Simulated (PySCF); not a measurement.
# How long does B3LYP take for C14H12FNO?

C14H12FNO (SMILES O=C(Cc1ccccc1)Nc1ccccc1F) has 29 atoms, and is taken here as neutral and with spin multiplicity 1. An NMR calculation at the B3LYP/pcSseg-1 level (349 basis functions) needed 6.9 min in PySCF, on 1 thread of an Intel Xeon Platinum 8259CL (Cascade Lake).

Neighbour distances include: C–F 1.36 Å, C–O 1.21 Å, C–N 1.36 to 1.39 Å, C–C 1.38 to 1.53 Å. NMR calculations, computed with PySCF 2.14.0 (with in-house routines). Settings: pcSseg-1 (349 functions); density fitting. Hardware for each run: 1 thread of an Intel Xeon Platinum 8259CL (Cascade Lake).
- PBE: 11 min; mean C shielding 53.7 ppm, mean H shielding 24.74 ppm, HOMO–LUMO gap 3.95 eV
- B3LYP: 6.9 min; mean C shielding 50.1 ppm, mean H shielding 24.95 ppm, HOMO–LUMO gap 5.46 eV
- PBE0: 6.6 min; mean C shielding 55.9 ppm, mean H shielding 24.72 ppm, HOMO–LUMO gap 5.85 eV

No ratio to PBE is drawn for B3LYP or PBE0, because of possibly different loads on the hosts. A busy host probably lengthened the runs of PBE, B3LYP and PBE0.

Each time is the wall time of a single run on a shared host, where other jobs can slow it. Results belong to these settings; their convergence is not shown here.
